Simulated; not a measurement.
# C3H9AlO2 at 4 levels of theory: results, times and hardware

C3H9AlO2 has 15 atoms, and is taken here as neutral and with spin multiplicity 1. A run at the CCSD(T)/def2-SVP level (133 basis functions) needed 66 s, on 2 threads of an AMD EPYC (Zen 3). Every run below took under five minutes.

Neighbour distances include: Al–O 1.71 to 1.98 Å, Al–C 1.95 to 1.96 Å, C–O 1.41 to 1.48 Å, O–H 0.96 Å. Single points, computed with an electronic-structure code. Each run used 2 threads of an AMD EPYC (Zen 3).

| Method | Basis | Energy (hartree) | Correlation energy (hartree) | HOMO–LUMO gap (eV) | Dipole (D) | Wall time | Notes |
| --- | --- | --- | --- | --- | --- | --- | --- |
| PBE0 | def2-SVPD (202 functions) | −511.97685 | – | 7.16 | 3.16 | 20 s | also forces |
| MP2 | def2-TZVPP (323 functions) | −511.74060 | −1.08766 | – | – | 30 s | 10 frozen orbitals |
| CCSD(T) | def2-SVP (133 functions) | −511.19834 | −0.94969 | – | – | 66 s | 10 frozen orbitals |

No ratio to PBE0/def2-SVPD is drawn for MP2/def2-TZVPP or CCSD(T)/def2-SVP, since the runs differ in settings.

Another geometry was used too. Neighbour distances include: Al–O 1.64 to 1.89 Å, Al–C 1.99 to 2.00 Å, C–O 1.40 to 1.47 Å, O–H 0.95 Å. Single point, computed with an electronic-structure code. Settings: def2-SVP (133 functions); no search from other starts. r²SCAN-D4 took 4.8 s on 2 threads of an AMD EPYC (Zen 3). Result: energy −512.19012 hartree, HOMO–LUMO gap 6.49 eV.

The CCSD(T)/def2-SVP run was launched with `dft run input.yaml --threads 2 --pin off --max-ram 5220MiB --events-out events.jsonl --progress --plain --runs-dir runs`.

Times are wall-clock times, each measured once on a shared host, where other jobs can slow it. The times of the program are those of a development build of December 2026. Unless noted, its times include a search for a lower state from other starts. The results hold for the settings shown, and need not be converged.
